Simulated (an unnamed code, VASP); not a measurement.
# Ti2GaS3: PBE and r²SCAN

The system is a crystal of composition Ti2GaS3. A run at the r²SCAN level (6 atoms, 12×12×4 k mesh) needed 29 s in the unnamed code, on 1 thread of an Intel Xeon at 2.7 GHz.

Starting cell: 6 atoms, space group P-3m1, edges of 3.550, 3.550 and 10.280 Å, angles of 90°, 90° and 120°, 18.70 Å³ per atom. Relaxation of cell and atoms, run with VASP 6.6.1. Further output: populations. Settings: plane waves to 500 eV with PAW (Ga_d, S, Ti_sv); a 5×5×2 k mesh; spin-polarised; PBE. Result: relaxed volume 17.45 Å³/atom, no gap.

Another cell: 6 atoms, space group P-3m1, edges of 3.557, 3.557 and 9.657 Å, angles of 90°, 90° and 120°, 17.63 Å³ per atom. Single point with forces and stress, run with the unnamed code. Settings: plane waves to 500 eV with PAW; a 12×12×4 k mesh; no spin polarisation. r²SCAN took 29 s on 1 thread of an Intel Xeon at 2.7 GHz. Result: no gap, pressure −0.8 GPa, largest force 0.074 eV/Å.

The r²SCAN run was launched with `dft run input.yaml --threads 1 --pin off --max-ram 2560MiB --backend cpu --events-out ev --progress --plain --runs-dir out`.

Times are wall-clock times, each measured once on a shared host, where other jobs can slow it. The times of the unnamed code are those of a development build of December 2026. Results belong to these settings; their convergence is not shown here.
